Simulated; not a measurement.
# CH6BrNOSi: results and run times by method

CH6BrNOSi (SMILES C[Si](N)(O)Br) has 11 atoms, and is taken here as neutral and with spin multiplicity 1. A run at the CCSD(T)/def2-TZVPP level (267 basis functions) finished in 3.1 s, on one NVIDIA H100 GPU and 2 threads of an AMD EPYC 7R13 (Zen 3). Every run below took under a minute.

Neighbour distances include: Si–Br 2.26 Å, Si–O 1.64 Å, Si–N 1.69 Å, Si–C 1.85 Å. Single points, run with an electronic-structure code.

| Method | Basis | Energy (hartree) | Correlation energy (hartree) | HOMO–LUMO gap (eV) | Dipole (D) | Wall time | Hardware | Notes |
| --- | --- | --- | --- | --- | --- | --- | --- | --- |
| PBE-D4 | def2-TZVPP (267 functions) | −3034.85355 | – | 6.11 | 1.21 | 5.0 s | 2 threads, AMD EPYC 7R13 (Zen 3) | also forces |
| r²SCAN-D4 | def2-TZVPP (267 functions) | −3035.46132 | – | 7.13 | 1.23 | 9.5 s | 2 threads, AMD EPYC 7R13 (Zen 3) | also forces |
| B3LYP-D4 | def2-TZVPP (267 functions) | −3035.65628 | – | 7.73 | 1.17 | 11 s | 2 threads, AMD EPYC 7R13 (Zen 3) | also forces |
| PBE0-D4 | def2-TZVPP (267 functions) | −3034.98430 | – | 8.34 | – | 7.0 s | 2 threads, AMD EPYC 7R13 (Zen 3) |  |
| ωB97M-V | def2-TZVPP (267 functions) | −3035.36059 | – | 12.04 | 1.17 | 21 s | 2 threads, AMD EPYC 7R13 (Zen 3) | also forces |
| B2PLYP | def2-TZVPP (267 functions) | −3034.95693 | – | – | – | 12 s | 2 threads, AMD EPYC 7R13 (Zen 3) | 17 frozen orbitals |
| MP2 | def2-QZVPP (510 functions) | −3033.74495 | −1.40171 | – | – | 3.9 s | 1 × NVIDIA H100 + 2 threads, AMD EPYC 7R13 (Zen 3) | 17 frozen orbitals |
| CCSD(T) | def2-TZVPP (267 functions) | −3033.37331 | −1.09716 | – | – | 3.1 s | 1 × NVIDIA H100 + 2 threads, AMD EPYC 7R13 (Zen 3) | 17 frozen orbitals |

No ratio to PBE-D4/def2-TZVPP is drawn for the higher levels, because of different hardware or settings or possibly different loads on the hosts.

Neighbour distances at the start include: Si–Br 2.29 Å, Si–O 1.67 Å, Si–N 1.72 Å, Si–C 1.87 Å. Geometry optimisation, run with an electronic-structure code. Settings: def2-TZVP (214 functions). PBE0-D4 took 20 s on one NVIDIA H100 GPU and 2 threads of an AMD EPYC 7R13 (Zen 3). Result: energy −3034.97980 hartree, dipole 1.17 D.

The CCSD(T)/def2-TZVPP run was launched with `dft run in.yaml --threads 2 --pin off --events-out ev --progress --plain --max-ram 22528MiB --backend cuda --devices 0, --max-vram 18GiB`.

Each time is the wall time of a single run on a shared host, where other jobs can slow it. Other jobs may have used the GPU too. The program was a development build of December 2026, and later builds may differ in speed. Unless noted, its times include a search for a lower state from other starts. Results belong to these settings; their convergence is not shown here.
